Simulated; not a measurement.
What PBE and CCSD(T) cost for C7H8

C7H8 has 15 atoms, and is taken here with a charge of +1 and with spin multiplicity 2. A run at the CCSD(T)/def2-TZVPP level (329 basis functions) took 88 s, on one NVIDIA H100 GPU and 2 threads of an AMD EPYC 7R13 (Zen 3).

Neighbour distances: C–C 1.39 to 1.50 Å, C–H 1.08 to 1.09 Å. Single points, run with an electronic-structure code. Settings: unrestricted. Each one ran with one NVIDIA H100 GPU and 2 threads of an AMD EPYC 7R13 (Zen 3).

Method     Basis                       Energy (hartree)  Correlation energy (hartree)  Wall time  Notes
PBE-D4     def2-TZVPP (329 functions)  −270.98592        –                             11 s
r²SCAN-D4  def2-TZVPP (329 functions)  −271.18048        –                             14 s
B3LYP-D4   def2-TZVPP (329 functions)  −271.36854        –                             14 s
PBE0-D4    def2-TZVPP (329 functions)  −271.01694        –                             16 s
ωB97M-V    def2-TZVPP (329 functions)  −271.21223        –                             9.0 s
B2PLYP     def2-TZVPP (329 functions)  −271.08874        –                             15 s       7 frozen orbitals
MP2        def2-QZVPP (639 functions)  −270.68915        −1.11819                      26 s       7 frozen orbitals
CCSD(T)    def2-TZVPP (329 functions)  −270.72300        −1.16358                      88 s       7 frozen orbitals

No ratio to PBE-D4/def2-TZVPP is drawn for the higher levels, because of different settings or searches for a lower state. ⟨S²⟩ of the unrestricted determinant reaches 0.94, against 0.75 for a pure spin state.

The CCSD(T)/def2-TZVPP run was launched with:
    dft run in.yaml --threads 2 --pin off --events-out ev --progress --plain --max-ram 32768MiB --backend cuda --devices 0, --max-vram 18GiB

Each time is the wall time of a single run on a shared host, where other jobs can slow it. Other jobs may have used the GPU too. The program was a development build of December 2026, and later builds may differ in speed. Unless noted, its times include a search for a lower state from other starts. Results belong to these settings; their convergence is not shown here.
